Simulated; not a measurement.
# Timings for CH3FS: r²SCAN, CCSD(T) and more

CH3FS (SMILES F[CH][SH2+]) has 6 atoms, and is taken here with a charge of +1 and with spin multiplicity 2. A run at the CCSD(T)/def2-TZVP level (117 basis functions) took 55 s, on 1 thread of an Arm Neoverse V1.

Neighbour distances: C–S 1.84 Å, C–F 1.29 Å, S–H 1.37 Å, C–H 1.10 Å. Single points, computed with an electronic-structure code. Settings: unrestricted. Each one ran with 1 thread of an Arm Neoverse V1.

| Method | Basis | Energy (hartree) | Correlation energy (hartree) | Wall time | Notes |
| --- | --- | --- | --- | --- | --- |
| PBE0 | def2-TZVPD (150 functions) | −537.34141 | – | 8.7 s | also forces |
| CCSD(T) | def2-TZVP (117 functions) | −536.89770 | −0.60425 | 55 s | 7 frozen orbitals |

No cost ratio is given, since the runs differ in settings.

Another geometry was used too. Neighbour distances: C–S 1.79 Å, C–F 1.30 Å, S–H 1.36 Å, C–H 1.08 Å. Single point, computed with an electronic-structure code. Settings: def2-SVP (61 functions); unrestricted; no search from other starts. r²SCAN-D4 took 2.8 s on 1 thread of an Arm Neoverse V1. Result: energy −537.21902 hartree.

The CCSD(T)/def2-TZVP run was launched with `dft run input.yaml --threads 1 --pin off --max-ram 2610MiB --events-out events.jsonl --progress --plain --runs-dir runs`.

Times are wall-clock times, each measured once on a shared host, where other jobs can slow it. The program was a development build of December 2026, and later builds may differ in speed. Unless noted, its times include a search for a lower state from other starts. The results hold for the settings shown, and need not be converged.
